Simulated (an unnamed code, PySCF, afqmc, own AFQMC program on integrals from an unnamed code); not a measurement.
# What PBE cost for C2H6N

C2H6N has 9 atoms, and is taken here with a charge of −1 and with spin multiplicity 1.

Neighbour distances: C–N 1.40 Å, C–H 1.11 to 1.14 Å. Single points, run with the unnamed code.

| Method | Basis | Energy (hartree) | Correlation energy (hartree) | Wall time | Hardware | Notes |
| --- | --- | --- | --- | --- | --- | --- |
| PBE | def2-TZVPD (165 functions) | −134.39370 | – | 4.6 s | 1 thread, AMD EPYC 7R13 (Zen 3) | unrestricted |
| r²SCAN | def2-TZVPD (165 functions) | −134.48498 | – | 7.0 s | 1 thread, AMD EPYC 7R13 (Zen 3) | unrestricted |
| HF | def2-TZVPD (165 functions) | −133.63035 | – | 6.0 s | 1 × NVIDIA H100 + 1 thread, AMD EPYC 7R13 (Zen 3) | unrestricted |
| B3LYP | def2-TZVPD (165 functions) | −134.57999 | – | 4.6 s | 1 thread, AMD EPYC 7R13 (Zen 3) | unrestricted |
| PBE0 | def2-TZVPD (165 functions) | −134.40279 | – | 4.4 s | 1 thread, AMD EPYC 7R13 (Zen 3) | unrestricted |
| ωB97M-V | def2-TZVPD (165 functions) | −134.49124 | – | 15 s | 1 thread, AMD EPYC 7R13 (Zen 3) | unrestricted |
| B2PLYP | def2-TZVPD (165 functions) | −134.44117 | – | 7.0 s | 1 thread, AMD EPYC 7R13 (Zen 3) | 3 frozen orbitals; unrestricted |
| CCSD(T) | def2-TZVPPD (213 functions) | −134.28455 | −0.65238 | 2.6 s | 1 × NVIDIA H100 + 1 thread, AMD EPYC 7R13 (Zen 3) | 3 frozen orbitals |
| CCSD(T) | def2-QZVPPD (387 functions) | −134.32219 | −0.68350 | 12 s | 1 × NVIDIA H100 + 1 thread, AMD EPYC 7R13 (Zen 3) | 3 frozen orbitals |

No ratio to PBE/def2-TZVPD is drawn for the higher levels, because of different hardware or settings or searches for a lower state. The highest filled level lies above zero in at least one run, where the extra charge is then held only by the finite basis.

The geometry is the same as above. Single point, run with afqmc (an in-house AFQMC program). Settings: def2-TZVPD (165 functions); 20 correlated electrons; integrals made beforehand; AFQMC/CISD (phaseless, with the CISD trial state; statistical error 0.34 millihartree). Result: energy −134.27000 hartree.

Neighbour distances at the start: C–N 1.39 to 1.40 Å, C–H 1.10 to 1.15 Å. Geometry optimisations, run with the unnamed code.

| Method | Basis | Energy (hartree) | Wall time | Hardware |
| --- | --- | --- | --- | --- |
| r²SCAN-D4 | def2-SVP (72 functions) | −134.31602 | 17 s | 1 thread, Arm Neoverse V1 |
| PBE0 | def2-SVPD (108 functions) | −134.26042 | 5.5 s | 1 × NVIDIA H100 + 1 thread, AMD EPYC 7R13 (Zen 3) |
| PBE0-D4 | def2-TZVPD (165 functions) | −134.40745 | 17 s | 2 threads, Arm Neoverse V1 |

No ratio to r²SCAN-D4/def2-SVP is drawn for PBE0/def2-SVPD or PBE0-D4/def2-TZVPD, since the runs differ in hardware and settings.

Neighbour distances: C–N 1.40 Å, C–H 1.11 to 1.14 Å. Single points, run with PySCF 2.14.0 (with in-house routines). Settings: ma-def2-TZVP (141 functions); density fitting. Each one ran with 1 thread of an Arm Neoverse N1.

| Method | Energy (hartree) | HOMO–LUMO gap (eV) |
| --- | --- | --- |
| BLYP-D3(BJ) | −134.51988 | 1.08 |
| M06-L | −134.54648 | 1.52 |
| HF | −133.63055 | 6.28 |
| PBE0-D3(BJ) | −134.40741 | 2.48 |

The highest filled level lies above zero in at least one run, where the extra charge is then held only by the finite basis.

The AFQMC/CISD/def2-TZVPD run was launched with `afqmc ham --method phaseless --trial cisd --walkers 800 --populations 20 --least-time 60 --time-step 0.005 --steps-per-block 50 --equilibration-blocks 28 --max-blocks 4000 --target-error 0.00027 --factor-cut 1e-05 --seed 9519 --release-times 0.24,0.51,0.99,1.5 --release-step 0.03 --release-every 4 --taylor-order 6`.

Each time is the wall time of a single run on a shared host, where other jobs can slow it. Other jobs may have used the GPU too. The unnamed code was a development build of December 2026, and later builds may differ in speed. Unless noted, its times include a search for a lower state from other starts. The results hold for the settings shown, and need not be converged.
